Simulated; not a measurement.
# What PBE and PBE0 cost for GeH4S2

GeH4S2 has 7 atoms, and is taken here with a charge of −1 and with spin multiplicity 2. A run at the PBE0-D4/def2-TZVPD level (182 basis functions) finished in 16 s, on 4 threads of an Intel Xeon at 2.5 GHz, building on an earlier run. Every run below took under a minute.

Neighbour distances: Ge–S 2.24 Å, Ge–H 1.55 Å, S–H 1.35 Å. Single points, run with an electronic-structure code. Settings: def2-TZVPD (182 functions); unrestricted; no search from other starts; started from an earlier run. Each run used 4 threads of an Intel Xeon at 2.5 GHz.
- PBE-D4: 9.1 s; energy −2875.19819 hartree
- r²SCAN-D4: 19 s; energy −2875.78657 hartree
- PBE0-D4: 16 s; energy −2875.31260 hartree

No ratio to PBE-D4 is drawn for r²SCAN-D4 or PBE0-D4, because of a start from an earlier run. The highest filled level lies above zero in at least one run, where the extra charge is then held only by the finite basis.

The PBE0-D4 run was launched with `dft run in.yaml --threads 4 --pin off --events-out ev --progress --plain --max-ram 3916MiB`.

Times are wall-clock times, each measured once on a shared host, where other jobs can slow it. The program was a development build of December 2026, and later builds may differ in speed. Results belong to these settings; their convergence is not shown here.
